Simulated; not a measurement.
# GaSnH4F at 2 levels of theory: results, times and hardware

GaSnH4F (SMILES [F][SnH+][GaH3-]) has 7 atoms, and is taken here as neutral and with spin multiplicity 1. A run at the r²SCAN-D4/def2-SVP level (92 basis functions) needed 1.8 s, on 2 threads of an Intel Xeon Platinum 8259CL (Cascade Lake). Every run below took under ten seconds.

Neighbour distances: Ga–Sn 2.93 Å, Sn–F 2.02 Å, Sn–H 1.90 Å, Ga–H 1.58 to 1.59 Å. Single points, run with an electronic-structure code. Each one ran with 2 threads of an Intel Xeon Platinum 8259CL (Cascade Lake).

| Method | Basis | Energy (hartree) | HOMO–LUMO gap (eV) | Wall time | Notes |
| --- | --- | --- | --- | --- | --- |
| r²SCAN-D4 | def2-SVP (92 functions) | −2241.07532 | 3.03 | 1.8 s | no search from other starts; core potential |
| HF | STO-3G (54 functions) | −7964.46177 | – | 1.0 s |  |

No ratio is drawn from the two times, since the runs differ in settings.

The r²SCAN-D4/def2-SVP run was launched with `dft run input.yaml --threads 2 --pin off --max-ram 4350MiB --events-out events.jsonl --progress --plain --runs-dir runs`.

Each time is the wall time of a single run on a shared host, where other jobs can slow it. The times of the program are those of a development build of December 2026. Unless noted, its times include a search for a lower state from other starts. The results hold for the settings shown, and need not be converged.
